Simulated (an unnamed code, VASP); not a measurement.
# Timings for Al4SbN3: PBE, HSE06 and more

The system is a crystal of composition Al4SbN3. A run at the HSE06 level (8 atoms, 4×4×4 k mesh) took 66 s in the unnamed code, on one NVIDIA H100 GPU and 2 threads of an AMD EPYC 7R13 (Zen 3).

Cell: 8 atoms, space group I-42m, edges of 5.645 Å, angles of 127.6°, 127.6° and 77.2°, 13.68 Å³ per atom. Single points with forces and stress, run with the unnamed code. Settings: no spin polarisation.
- PBE (plane waves to 420 eV with PAW; 8×8×8 mesh; also bands on a path): 12 s on 2 threads of an AMD EPYC 7R13 (Zen 3); no gap, pressure 3.0 GPa, largest force 0.166 eV/Å
- r²SCAN (plane waves to 500 eV with PAW; 6×6×6 mesh): 11 s on 2 threads of an Arm Neoverse V1; no gap, pressure 0.0 GPa, largest force 0.006 eV/Å
- HSE06 (plane waves to 420 eV with PAW; 4×4×4 mesh; also bands on a path): 66 s on one NVIDIA H100 GPU and 2 threads of an AMD EPYC 7R13 (Zen 3); gap 0.13 eV, pressure −0.8 GPa, largest force 0.050 eV/Å

No ratio to PBE is drawn for r²SCAN or HSE06, since the runs differ in hardware and settings.

Starting cell: 8 atoms, space group I-42m, edges of 5.674 Å, angles of 127.5°, 127.5° and 77.5°, 13.96 Å³ per atom. Relaxation of cell and atoms, run with VASP 6.6.1. Settings: plane waves to 660 eV with PAW (Al, N, Sb); a 6×6×6 k mesh; no spin polarisation; r²SCAN with 1 MPI rank on an Intel Xeon. Result: relaxed volume 13.67 Å³/atom, no gap.

r²SCAN includes a first relaxation with PBE.

Each step of the r²SCAN (VASP) run was launched with `mpirun -np 1 vasp_std > vasp.out`.

Times are wall-clock times, each measured once on a host shared with other jobs, which makes it rough. Other jobs may have used the GPU too. The unnamed code was a development build of December 2026, and later builds may differ in speed. Gaps are read on the k mesh, which can miss the band edges. The results hold for the settings shown, and need not be converged.
